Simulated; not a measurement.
# What PBE and CCSD(T) cost for GaBH3Cl

GaBH3Cl (SMILES [BH2][GaH][Cl]) has 6 atoms, and is taken here as neutral and with spin multiplicity 1. A run at the CCSD(T)/def2-TZVPP level (163 basis functions) took 33 s, on 2 threads of an Arm Neoverse V2. Every run below took under five minutes.

Neighbour distances: Ga–Cl 2.17 Å, Ga–B 2.07 Å, Ga–H 1.56 Å, B–H 1.20 Å. Single points, computed with an electronic-structure code. Settings: def2-TZVPP (163 functions). Each one ran with 2 threads of an Arm Neoverse V2.

| Method | Energy (hartree) | Correlation energy (hartree) | HOMO–LUMO gap (eV) | Wall time | Notes |
| --- | --- | --- | --- | --- | --- |
| PBE-D4 | −2411.20521 | – | – | 1.7 s |  |
| r²SCAN-D4 | −2411.67380 | – | – | 3.9 s |  |
| B3LYP-D4 | −2411.81698 | – | – | 2.5 s |  |
| PBE0-D4 | −2411.29269 | – | 5.13 | 2.5 s |  |
| ωB97M-V | −2411.58542 | – | – | 8.5 s |  |
| CCSD(T) | −2409.78554 | −0.56614 | – | 33 s | 15 frozen orbitals |

At the same numerical settings on the same kind of machine, r²SCAN-D4 took about 2.3 times as long as PBE-D4, ωB97M-V about 5.0 times and CCSD(T) about 19 times.

Neighbour distances at the start: Ga–Cl 2.22 Å, Ga–B 2.07 Å, Ga–H 1.57 Å, B–H 1.21 Å. Geometry optimisations, computed with an electronic-structure code. Settings: def2-SVPD (109 functions).

| Method | Energy (hartree) | Correlation energy (hartree) | Dipole (D) | Wall time | Hardware |
| --- | --- | --- | --- | --- | --- |
| PBE0-D4 | −2410.86790 | – | 2.75 | 63 s | 1 thread, Arm Neoverse N1 |
| MP2 | −2409.23528 | −0.44121 | – | 16 s | 1 thread, AMD EPYC 9R45 (Zen 5) |

No ratio is drawn from the two times, since the runs differ in hardware.

The CCSD(T)/def2-TZVPP run was launched with `dft run in.yaml --threads 2 --pin off --events-out ev --progress --plain --max-ram 4352MiB`.

Each time is the wall time of a single run on a host shared with other jobs, which makes it rough. The times of the program are those of a development build of December 2026. Unless noted, its times include a search for a lower state from other starts. Results belong to these settings; their convergence is not shown here.
